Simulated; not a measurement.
How long does HSE06 take for KZnF3?

The system is a periodic cell of composition KZnF3. A run at the HSE06 level (40 atoms, 1×1×1 k mesh) needed 35 s, on one NVIDIA H100 GPU and 2 threads of an AMD EPYC 7R13 (Zen 3). Every run below took under a minute.

Cell: 40 atoms, space group Pm-3m, edges of 8.105 Å, angles of 90°, 13.31 Å³ per atom. Single points with forces, populations and analysis of states, run with an electronic-structure code. Settings: a 1×1×1 k mesh; no spin polarisation.

Method  Basis        Gap (eV)  Wall time  Hardware
r²SCAN  PAW, 500 eV  4.63      13 s       2 threads, AMD EPYC 7R13 (Zen 3)
HSE06   PAW, 420 eV  6.35      35 s       1 × NVIDIA H100 + 2 threads, AMD EPYC 7R13 (Zen 3)

No cost ratio is given, since the runs differ in hardware and settings.

The HSE06 run was launched with:
    dft run in.yaml --threads 2 --pin off --max-ram 20900MiB --runs-dir r --events-out ev --progress --plain --backend cuda --devices 0, --max-vram 18GiB

Each time is the wall time of a single run on a shared host, where other jobs can slow it. Other jobs may have used the GPU too. The times of the program are those of a development build of December 2026. Gaps are read on the k mesh, which can miss the band edges. The 1×1×1 mesh is coarse, and a denser one would cost more. The results hold for the settings shown, and need not be converged.
